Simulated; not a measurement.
# Timings for C2H13PSi3: HF and r²SCAN

C2H13PSi3 (SMILES [SiH3]CC([SiH3])[SiH2]P) has 19 atoms, and is taken here as neutral and with spin multiplicity 1. A run at the r²SCAN-D4/def2-SVP level (165 basis functions) finished in 3.3 s, on 4 threads of an Arm Neoverse V1. Every run below took under ten seconds.

Neighbour distances include: Si–P 2.24 Å, Si–C 1.90 to 1.91 Å, C–C 1.53 Å, P–H 1.38 Å. Single points, run with an electronic-structure code. Hardware for each run: 4 threads of an Arm Neoverse V1.

| Method | Basis | Energy (hartree) | Wall time | Notes |
| --- | --- | --- | --- | --- |
| r²SCAN-D4 | def2-SVP (165 functions) | −1293.25627 | 3.3 s | no search from other starts |
| HF | STO-3G (59 functions) | −1276.14272 | 0.28 s |  |

No cost ratio is given, since the runs differ in settings.

The r²SCAN-D4/def2-SVP run was launched with `dft run input.yaml --threads 4 --pin off --max-ram 7830MiB --events-out events.jsonl --progress --plain --runs-dir runs`.

Times are wall-clock times, each measured once on a host shared with other jobs, which makes it rough. The program was a development build of December 2026, and later builds may differ in speed. Unless noted, its times include a search for a lower state from other starts. Results belong to these settings; their convergence is not shown here.
